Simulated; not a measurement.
# Timings for C4H6FN2: HF and r²SCAN

C4H6FN2 (SMILES C[n+]1c[nH]c(F)c1) has 13 atoms, and is taken here with a charge of +1 and with spin multiplicity 1. A run at the r²SCAN-D4/def2-SVP level (128 basis functions) took 2.1 s, on 2 threads of an Intel Xeon at 2.7 GHz. Every run below took under ten seconds.

Neighbour distances include: C–F 1.30 Å, C–N 1.32 to 1.44 Å, C–C 1.36 Å, N–H 1.01 Å. Single points, run with an electronic-structure code. Each one ran with 2 threads of an Intel Xeon at 2.7 GHz.

| Method | Basis | Energy (hartree) | Wall time | Notes |
| --- | --- | --- | --- | --- |
| r²SCAN-D4 | def2-SVP (128 functions) | −364.66937 | 2.1 s | no search from other starts |
| HF | STO-3G (41 functions) | −358.46893 | 0.32 s |  |

No ratio is drawn from the two times, since the runs differ in settings.

The r²SCAN-D4/def2-SVP run was launched with `dft run input.yaml --threads 2 --pin off --max-ram 4350MiB --events-out events.jsonl --progress --plain --runs-dir runs`.

Each time is the wall time of a single run on a host shared with other jobs, which makes it rough. The program was a development build of December 2026, and later builds may differ in speed. Unless noted, its times include a search for a lower state from other starts. The results hold for the settings shown, and need not be converged.
